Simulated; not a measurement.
How long does r²SCAN take for CH6Al2BF?

CH6Al2BF (SMILES B[CH2][Al]([F])[AlH2]) has 11 atoms, and is taken here as neutral and with spin multiplicity 1. A run at the r²SCAN-D4/def2-SVP level (108 basis functions) finished in 1.9 s, on 2 threads of an Arm Neoverse V2. Every run below took under ten seconds.

Neighbour distances include: Al–Al 2.52 Å, Al–F 1.66 Å, Al–C 2.04 Å, B–C 1.53 Å. Single points, computed with an electronic-structure code. Hardware for each run: 2 threads of an Arm Neoverse V2.

Method     Basis                     Energy (hartree)  Wall time  Notes
r²SCAN-D4  def2-SVP (108 functions)  −650.87322        1.9 s      no search from other starts
HF         STO-3G (39 functions)     −641.34706        0.12 s

No ratio is drawn from the two times, since the runs differ in settings.

The r²SCAN-D4/def2-SVP run was launched with:
    dft run input.yaml --threads 2 --pin off --max-ram 4350MiB --events-out events.jsonl --progress --plain --runs-dir runs

Times are wall-clock times, each measured once on a shared host, where other jobs can slow it. The times of the program are those of a development build of December 2026. Unless noted, its times include a search for a lower state from other starts. Results belong to these settings; their convergence is not shown here.
